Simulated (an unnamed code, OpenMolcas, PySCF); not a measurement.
Timings for H2O: PBE, full CI and more

H2O has 3 atoms, and is taken here with a charge of +2 and with spin multiplicity 1. A run at the full CI/3-21G level (13 basis functions) took 0.36 s in the unnamed code, on 1 thread of an Arm Neoverse V2.

Neighbour distances: O–H 1.00 Å. Single points, computed with the unnamed code. Settings: 3-21G (13 functions). Each one ran with 1 thread of an Arm Neoverse V2.

Method    Energy (hartree)  Correlation energy (hartree)  Wall time  Notes
BLYP      −74.47730         –                             0.40 s
PBE       −74.39929         –                             0.34 s
r²SCAN    −74.43870         –                             0.93 s
HF        −74.18895         –                             0.06 s
HSE06     −74.40377         –                             0.42 s
PBE0      −74.40708         –                             0.30 s
ωB97M-V   −74.47778         –                             3.6 s
B2PLYP    −74.41908         –                             0.40 s     1 frozen orbital
MP2       −74.26684         −0.07789                      0.06 s     1 frozen orbital
CCSD(T)   −74.28991         −0.10096                      0.12 s     1 frozen orbital
CCSDT     −74.29061         −0.10166                      0.20 s     1 frozen orbital
CCSDT(Q)  −74.29076         −0.10181                      0.24 s     1 frozen orbital
CCSDTQ    −74.29078         −0.10183                      1.0 s      1 frozen orbital
full CI   −74.29078         –                             0.36 s     1 frozen orbital

No ratio to PBE is drawn for the higher levels, because of different settings or a very short run. CCSDTQ lies 0.87 millihartree below CCSD(T).

The geometry is the same as above. Single points, computed with PySCF 2.14.0. Settings: 6-31G* (18 functions).

Method   Energy (hartree)  Correlation energy (hartree)  HOMO–LUMO gap (eV)  Hardware                                             Notes
r²SCAN   −74.85084         –                             1.04                1 thread, Arm Neoverse V1
B3LYP    −74.89859         –                             3.51                1 thread, Arm Neoverse V1
B2PLYP   −74.83852         –                             –                   1 thread, Arm Neoverse V1                            1 frozen orbital
MP2      −74.70612         −0.10981                      –                   1 thread, Intel Xeon Platinum 8259CL (Cascade Lake)  1 frozen orbital
CISD     −74.72950         −0.13319                      –                   1 thread, Intel Xeon Platinum 8259CL (Cascade Lake)  1 frozen orbital
CCSD(T)  −74.73728         −0.14097                      –                   1 thread, Intel Xeon Platinum 8259CL (Cascade Lake)  1 frozen orbital
CCSDTQ   −74.73879         −0.14248                      –                   1 thread, Arm Neoverse V1                            1 frozen orbital

No ratio to r²SCAN is drawn for the higher levels, because of different hardware or a very short run. CCSDTQ lies 1.51 millihartree below CCSD(T).

The geometry is the same as above. Single points, run with OpenMolcas 26.06. Settings: 3-21G (13 functions). Each run used 1 thread of an Intel Xeon Platinum 8488C (Sapphire Rapids).

Method   Energy (hartree)  Correlation energy (hartree)  HOMO–LUMO gap (eV)  Notes
PBE      −74.39929         –                             0.74
r²SCAN   −74.43870         –                             0.63
HF       −74.18895         –                             17.96
PBE0     −74.40708         –                             3.99
B2PLYP   −74.41908         –                             –                   1 frozen orbital
MP2      −74.26684         −0.07789                      –                   1 frozen orbital
CISD     −74.28446         −0.09551                      –                   1 frozen orbital
CCSD(T)  −74.28991         −0.10096                      –                   1 frozen orbital

MP2 gives 77 % of the correlation energy of CCSD(T).

The full CI/3-21G run was launched with:
    dft run input.yaml --threads 1 --pin off --max-ram 2610MiB --events-out events.jsonl --progress --plain --runs-dir runs

Each time is the wall time of a single run on a host shared with other jobs, which makes it rough. The times of the unnamed code are those of a development build of December 2026. Unless noted, its times include a search for a lower state from other starts. The results hold for the settings shown, and need not be converged.
